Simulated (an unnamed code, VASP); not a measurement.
# What r²SCAN cost for SrP

The system is a crystal of composition SrP. A relaxation of cell and atoms at the r²SCAN+rVV10 level (4 atoms, 6×6×6 k mesh) took 88 min in VASP, with 1 MPI rank on an Intel Xeon.

Starting cell: 4 atoms, space group Cmcm, edges of 5.917, 5.917 and 4.003 Å, angles of 90°, 90° and 135.6°, 24.50 Å³ per atom. Relaxation of cell and atoms, run with VASP 6.6.1. Settings: plane waves to 550 eV with PAW (P, Sr_sv); a 6×6×6 k mesh; no spin polarisation. r²SCAN+rVV10 took 88 min with 1 MPI rank on an Intel Xeon. Result: relaxed volume 26.30 Å³/atom, no gap.

The time of r²SCAN+rVV10 includes a first relaxation with PBE, which took 11 min.

Starting cell: 4 atoms, space group Cmcm, edges of 6.312, 6.312 and 4.599 Å, angles of 90°, 90° and 141.5°, 28.53 Å³ per atom. Relaxation of cell and atoms, run with the unnamed code. Further output: fields on a grid. Settings: plane waves to 420 eV with PAW; a 6×6×4 k mesh; no spin polarisation; PBEsol. Result: relaxed volume 24.50 Å³/atom, no gap.

Each step of the r²SCAN+rVV10 run was launched with `mpirun -np 1 vasp_std > vasp.out`.

Each time is the wall time of a single run on a shared host, where other jobs can slow it. Results belong to these settings; their convergence is not shown here.
